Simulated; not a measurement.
# What PBE and RPA@PBE cost for Si35H42

Si35H42 has 77 atoms, and is taken here as neutral and with spin multiplicity 1. A run at the RPA@PBE/def2-SVP level (840 basis functions) needed 16 s, on one NVIDIA H100 GPU and 11 threads of an AMD EPYC 7R13 (Zen 3), building on an earlier run. Every run below took under a minute.

Neighbour distances: Si–Si 2.35 to 2.38 Å, Si–H 1.50 Å. Single points, computed with an electronic-structure code. Settings: no search from other starts. Each one ran with one NVIDIA H100 GPU and 11 threads of an AMD EPYC 7R13 (Zen 3).

| Method | Basis | Energy (hartree) | Correlation energy (hartree) | HOMO–LUMO gap (eV) | Dipole (D) | Wall time | Notes |
| --- | --- | --- | --- | --- | --- | --- | --- |
| PBE-D4 | def2-TZVP (1547 functions) | −10153.30279 | – | 3.41 | – | 11 s | density fitting; started from an earlier run |
| revPBE-D4 | def2-TZVP (1547 functions) | −10156.61941 | – | 3.46 | 0.32 | 14 s | density fitting; started from an earlier run; also forces |
| r²SCAN-D4 | def2-TZVP (1547 functions) | −10157.48497 | – | 3.73 | – | 13 s | density fitting; started from an earlier run |
| HF | 6-31G (539 functions) | −10135.67949 | – | 9.98 | – | 5.5 s | density fitting |
| B3LYP-D4 | 6-31G (539 functions) | −10157.55260 | – | 5.18 | – | 5.0 s | density fitting |
| PBE0-D4 | def2-TZVP (1547 functions) | −10154.30023 | – | 4.94 | 0.31 | 21 s | density fitting; started from an earlier run; also forces |
| MP2 | def2-SVP (840 functions) | −10137.62630 | −3.40743 | – | – | 13 s | 175 frozen orbitals; started from an earlier run |
| RPA@PBE | def2-SVP (840 functions) | −10140.10966 | −6.29379 | – | – | 16 s | 175 frozen orbitals; started from an earlier run |

No ratio to PBE-D4/def2-TZVP is drawn for the higher levels, because of different settings or a start from an earlier run.

The RPA@PBE/def2-SVP run was launched with `dft run in.yaml --threads 11 --pin off --events-out ev --progress --plain --max-ram 174080MiB --backend cuda --devices 0, --max-vram 75GiB`.

Times are wall-clock times, each measured once on a host shared with other jobs, which makes it rough. The times of the program are those of a development build of December 2026. The results hold for the settings shown, and need not be converged.
